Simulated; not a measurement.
# CH6AlB: results and run times by method

CH6AlB (SMILES [BH2][AlH][CH3]) has 9 atoms, and is taken here as neutral and with spin multiplicity 3, which need not be its ground state. A run at the r²SCANh/def2-mTZVPP level (90 basis functions) needed 4.7 s, on 2 threads of an Arm Neoverse V1.

Neighbour distances include: Al–C 1.96 Å, Al–B 2.12 Å, Al–H 1.60 Å, C–H 1.09 to 1.10 Å. Single point with forces, computed with an electronic-structure code. Settings: def2-mTZVPP (90 functions); unrestricted. r²SCANh took 4.7 s on 2 threads of an Arm Neoverse V1. Result: energy −308.79126 hartree, dipole 2.89 D.

Another geometry was used too. Neighbour distances include: Al–C 1.99 Å, Al–B 2.09 Å, Al–H 1.57 Å, C–H 1.10 Å. Single point, run with an electronic-structure code. Settings: def2-SVP (76 functions); unrestricted; no search from other starts. r²SCAN-D4 took 2.7 s on 2 threads of an Intel Xeon at 2.5 GHz (Skylake/Cascade Lake). Result: energy −308.64243 hartree.

The r²SCANh/def2-mTZVPP run was launched with `dft run in.yaml --threads 2 --pin off --events-out ev --progress --plain --max-ram 4352MiB`.

Times are wall-clock times, each measured once on a shared host, where other jobs can slow it. The program was a development build of December 2026, and later builds may differ in speed. Unless noted, its times include a search for a lower state from other starts. The results hold for the settings shown, and need not be converged.
